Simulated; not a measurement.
# VN2H5O2 at 2 levels of theory: results, times and hardware

VN2H5O2 has 10 atoms, and is taken here as neutral and with spin multiplicity 1. A run at the r²SCAN-D4/def2-SVP level (112 basis functions) took 1.9 s, on 2 threads of an Intel Xeon 6975P-C (Granite Rapids).

Neighbour distances include: V–O 1.60 Å, V–N 1.73 to 2.07 Å, N–O 1.43 Å, N–N 1.36 Å. Single points, computed with an electronic-structure code. Each run used 2 threads of an Intel Xeon 6975P-C (Granite Rapids).
- r²SCAN-D4 (def2-SVP, 112 functions; no search from other starts): 1.9 s; energy −1206.35792 hartree, HOMO–LUMO gap 0.93 eV
- HF (STO-3G, 43 functions): 0.44 s; energy −1191.16258 hartree

No cost ratio is given, since the runs differ in settings.

The r²SCAN-D4/def2-SVP run was launched with `dft run input.yaml --threads 2 --pin off --max-ram 5220MiB --events-out events.jsonl --progress --plain --runs-dir runs`.

Times are wall-clock times, each measured once on a shared host, where other jobs can slow it. The times of the program are those of a development build of December 2026. Unless noted, its times include a search for a lower state from other starts. Results belong to these settings; their convergence is not shown here.
